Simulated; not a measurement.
# LaHf15O31 at 2 levels of theory: results, times and hardware

The system is a supercell of composition LaHf15O31 with a charge of +1 per cell. A run at the HSE06 level (47 atoms, 1×1×1 shifted k mesh) finished in 21 s, on one NVIDIA H100 GPU and 4 threads of an AMD EPYC 7R13 (Zen 3). Every run below took under a minute.

Cell: 47 atoms, edges of 10.192, 10.353 and 5.271 Å, angles of 90°, 99.6° and 90°, 11.67 Å³ per atom. Single points with forces, populations and analysis of states, run with an electronic-structure code. Settings: a 1×1×1 shifted k mesh; no spin polarisation; symmetry off. Hardware for each run: one NVIDIA H100 GPU and 4 threads of an AMD EPYC 7R13 (Zen 3).

| Method | Basis | Gap (eV) | Largest force (eV/Å) | Wall time |
| --- | --- | --- | --- | --- |
| r²SCAN | PAW, 500 eV | 3.79 | 0.243 | 4.5 s |
| HSE06 | PAW, 420 eV | 4.87 | 0.246 | 21 s |

No ratio is drawn from the two times, since the runs differ in settings.

The HSE06 run was launched with `dft run in.yaml --threads 4 --pin off --max-ram 42750MiB --runs-dir r --events-out ev --progress --plain --backend cuda --devices 0, --max-vram 37GiB`.

Times are wall-clock times, each measured once on a host shared with other jobs, which makes it rough. Other jobs may have used the GPU too. The program was a development build of December 2026, and later builds may differ in speed. Gaps lie between the cell's highest filled and lowest empty level on the k mesh. The 1×1×1 mesh is coarse, and a denser one would cost more. Results belong to these settings; their convergence is not shown here.
